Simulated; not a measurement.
# What PBE and r²SCAN cost for ReS2

The system is a periodic cell of composition ReS2. A relaxation of cell and atoms at the r²SCAN level (24 atoms, 6×6×4 k mesh) finished in 11 min, on 8 threads of an Intel Xeon Platinum 8259CL (Cascade Lake).

Starting cell: 24 atoms, space group P-1, edges of 6.356, 6.458 and 12.422 Å, angles of 75.9°, 89.6° and 61.2°, 17.90 Å³ per atom. Relaxations of cell and atoms, computed with an electronic-structure code. Settings: a 6×6×4 k mesh; no spin polarisation. Each one ran with 8 threads of an Intel Xeon Platinum 8259CL (Cascade Lake).

| Method | Basis | Relaxed volume (Å³/atom) | Gap (eV) | Wall time |
| --- | --- | --- | --- | --- |
| LDA | PAW, 420 eV | 17.67 | 1.18 | 4.9 min |
| PBE | PAW, 420 eV | 21.90 | 1.36 | 16 min |
| r²SCAN | PAW, 500 eV | 19.53 | 1.40 | 11 min |

No ratio to PBE is drawn for r²SCAN, since the runs differ in settings.

The r²SCAN run was launched with `dft run input.yaml --threads 8 --pin off --max-ram 22528MiB --backend cpu --events-out ev --progress --plain --runs-dir out`.

Each time is the wall time of a single run on a host shared with other jobs, which makes it rough. The times of the program are those of a development build of December 2026. Gaps are read on the k mesh, which can miss the band edges. Results belong to these settings; their convergence is not shown here.
